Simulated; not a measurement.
# What r²SCAN and PBE0 cost for C2O3

C2O3 (SMILES O=c1oc1=O) has 5 atoms, and is taken here as neutral and with spin multiplicity 3, which need not be its ground state. A run at the PBE0/def2-TZVPD level (194 basis functions) took 24 s, on 1 thread of an Intel Xeon at 2.5 GHz (Skylake/Cascade Lake).

Neighbour distances: C–O 1.19 to 1.42 Å, C–C 1.40 Å. Single points, computed with an electronic-structure code. Settings: unrestricted. Hardware for each run: 1 thread of an Intel Xeon at 2.5 GHz (Skylake/Cascade Lake).
- r²SCAN-D4 (def2-SVP, 70 functions; no search from other starts): 4.5 s; energy −301.32978 hartree
- HF (STO-3G, 25 functions): 1.7 s; energy −296.12136 hartree

No ratio is drawn from the two times, since the runs differ in settings.

Another geometry was used too. Neighbour distances: C–O 1.18 to 1.42 Å, C–C 1.44 Å. Single point, computed with an electronic-structure code. Settings: def2-TZVPD (194 functions); unrestricted. PBE0 took 24 s on 1 thread of an Intel Xeon at 2.5 GHz (Skylake/Cascade Lake). Result: energy −301.50126 hartree.

The PBE0/def2-TZVPD run was launched with `dft run input.yaml --threads 1 --pin off --max-ram 2610MiB --events-out events.jsonl --progress --plain --runs-dir runs`.

Times are wall-clock times, each measured once on a host shared with other jobs, which makes it rough. The times of the program are those of a development build of December 2026. Unless noted, its times include a search for a lower state from other starts. Results belong to these settings; their convergence is not shown here.
